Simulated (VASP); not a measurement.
# How long does r²SCAN take for Cd15ZnS16?

The system is a supercell of composition Cd15ZnS16. A run at the r²SCAN level (32 atoms, 3×3×2 k mesh) took 6.6 min in VASP, on one NVIDIA H100 GPU and 4 MPI ranks on an AMD EPYC 7R13 (Zen 3).

Cell: 32 atoms, edges of 8.300, 8.300 and 13.474 Å, angles of 90°, 90° and 120°, 25.12 Å³ per atom. Single points with forces and stress, run with VASP 6.6.1. Settings: a 3×3×2 k mesh; no spin polarisation.

| Method | Basis | Gap (eV) | Pressure (GPa) | Largest force (eV/Å) | Wall time | Hardware | Notes |
| --- | --- | --- | --- | --- | --- | --- | --- |
| PBE | PAW (Cd, S, Zn), 400 eV | 1.19 | 1.1 | 0.021 | 15 min | 1 MPI rank, AMD EPYC (Zen 5) |  |
| r²SCAN | PAW (Cd, S, Zn), 440 eV | 1.65 | −0.2 | 0.062 | 6.6 min | 1 × NVIDIA H100 + 4 MPI ranks, AMD EPYC 7R13 (Zen 3) | also field gradients |

No cost ratio is given, since the runs differ in hardware and settings. The time of r²SCAN includes a first step with PBE, which took 3.0 min. A busy host probably lengthened the run of r²SCAN.

Each step of the r²SCAN run was launched with `mpirun -np 4 vasp_std > vasp.out`.

Times are wall-clock times, each measured once on a shared host, where other jobs can slow it. Other jobs may have used the GPU too. Gaps lie between the cell's highest filled and lowest empty level on the k mesh. Results belong to these settings; their convergence is not shown here.
